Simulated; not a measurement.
C3H7NO at 11 levels of theory: results, times and hardware

C3H7NO (SMILES COC=CN) has 12 atoms, and is taken here as neutral and with spin multiplicity 1. A run at the CCSD(T)/def2-TZVPP level (253 basis functions) finished in 2.8 min, on 4 threads of an Arm Neoverse V1. Every run below took under five minutes.

Neighbour distances include: C–O 1.36 to 1.40 Å, C–N 1.40 Å, C–C 1.33 Å, N–H 1.01 Å. Single points, run with an electronic-structure code. Each run used 4 threads of an Arm Neoverse V1.

Method      Basis                       Energy (hartree)  Correlation energy (hartree)  HOMO–LUMO gap (eV)  Dipole (D)  Wall time  Notes
LDA         def2-TZVPP (253 functions)  −246.47555        –                             4.62                –           1.1 s
BLYP-D4     def2-TZVPP (253 functions)  −248.49365        –                             4.46                –           1.9 s
B97M-V      def2-TZVPP (253 functions)  −248.53317        –                             5.14                –           9.0 s
r²SCAN-D4   def2-TZVPP (253 functions)  −248.42478        –                             5.13                1.40        4.2 s      also forces
HSE06-D4    def2-TZVPP (253 functions)  −248.26838        –                             5.89                –           2.7 s
PBE0-D4     def2-TZVPP (253 functions)  −248.28207        –                             6.65                –           2.5 s
r²SCAN0-D4  def2-TZVPP (253 functions)  −248.39291        –                             7.17                –           4.2 s
B2PLYP      def2-TZVPP (253 functions)  −248.36172        –                             –                   –           5.5 s      5 frozen orbitals
MP2         def2-QZVPP (495 functions)  −248.07084        −1.01465                      –                   –           33 s       5 frozen orbitals
RPA@PBE     def2-TZVPP (253 functions)  −248.51570        −1.52581                      –                   –           4.8 s      5 frozen orbitals
CCSD(T)     def2-TZVPP (253 functions)  −248.06803        −1.02365                      –                   –           2.8 min    5 frozen orbitals

On like hardware and at like settings, B2PLYP/def2-TZVPP took about 4.8 times as long as LDA/def2-TZVPP, RPA@PBE/def2-TZVPP about 4.2 times and CCSD(T)/def2-TZVPP about 150 times. No ratio to LDA/def2-TZVPP is drawn for r²SCAN-D4/def2-TZVPP or MP2/def2-QZVPP, since the runs differ in settings.

The CCSD(T)/def2-TZVPP run was launched with:
    dft run in.yaml --threads 4 --pin off --events-out ev --progress --plain --max-ram 10444MiB

Times are wall-clock times, each measured once on a host shared with other jobs, which makes it rough. The program was a development build of December 2026, and later builds may differ in speed. Unless noted, its times include a search for a lower state from other starts. The results hold for the settings shown, and need not be converged.
